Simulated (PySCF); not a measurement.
# C4H4FO2S: results and run times by method

C4H4FO2S (SMILES C#CC(C)(F)S(=O)[O-]) has 12 atoms, and is taken here with a charge of −1 and with spin multiplicity 1. A TDDFT calculation at the PBE0/def2-SVPD level (208 basis functions) finished in 34 s in PySCF, on 1 thread of an Arm Neoverse V2. Every run below took under a minute.

Neighbour distances include: S–O 1.48 Å, C–S 2.03 Å, C–F 1.41 Å, C–C 1.20 to 1.51 Å. TDDFT calculation with polarisability and fields on a grid, computed with PySCF 2.14.0 (with in-house routines). Settings: def2-SVPD (208 functions); density fitting. PBE0 (6 singlets and 2 triplets) took 34 s on 1 thread of an Arm Neoverse V2. Result: lowest singlet excitation 3.99 eV, HOMO–LUMO gap 5.14 eV.

Another geometry was used too. Neighbour distances include: S–O 1.51 Å, C–S 2.00 Å, C–F 1.39 Å, C–C 1.22 to 1.50 Å. TDDFT calculation with polarisability, run with PySCF 2.14.0 (with in-house routines). Settings: def2-SVPD (208 functions); density fitting; continuum solvent, acetonitrile. CAM-B3LYP (6 singlets) took 43 s on 1 thread of an Arm Neoverse V1. Result: lowest singlet excitation 4.89 eV, HOMO–LUMO gap 8.11 eV.

Each time is the wall time of a single run on a host shared with other jobs, which makes it rough. Results belong to these settings; their convergence is not shown here.
